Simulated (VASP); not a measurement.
# NbI: results and run times by method

The system is a crystal of composition NbI. A run at the PBE0 level (2 atoms, 3×3×3 k mesh) finished in 60 s in VASP, with 1 MPI rank on an Intel Xeon. Every run below took under five minutes.

Cell: 2 atoms, space group Fm-3m, edges of 4.071 Å, angles of 60°, 23.86 Å³ per atom. Single points with fields on a grid, run with VASP 6.6.1. Settings: a 16×16×16 k mesh; no spin polarisation.

| Method | Basis | Gap (eV) | Pressure (GPa) | Wall time | Hardware |
| --- | --- | --- | --- | --- | --- |
| PBE | PAW (I, Nb_sv), 520 eV | none | −0.2 | 62 s | 1 MPI rank, Intel Xeon |
| revPBE | PAW (I, Nb_sv), 500 eV | none | 1.2 | 74 s | 1 MPI rank, AMD EPYC (Zen 5) |

No ratio is drawn from the two times, since the runs differ in hardware and settings.

Another cell: 2 atoms, space group Fm-3m, edges of 4.388 Å, angles of 60°, 29.88 Å³ per atom. Single point, computed with VASP 6.6.1. Settings: plane waves to 400 eV with PAW (I, Nb_sv); a 3×3×3 k mesh; no spin polarisation. PBE0 took 60 s with 1 MPI rank on an Intel Xeon. Result: no gap, pressure −14.8 GPa.

The time of PBE0 includes a first step with PBE, which took 4.0 s.

Each step of the PBE0 run was launched with `mpirun -np 1 vasp_std > vasp.out`.

Each time is the wall time of a single run on a host shared with other jobs, which makes it rough. The 3×3×3 mesh is coarse, and a denser one would cost more. The results hold for the settings shown, and need not be converged.
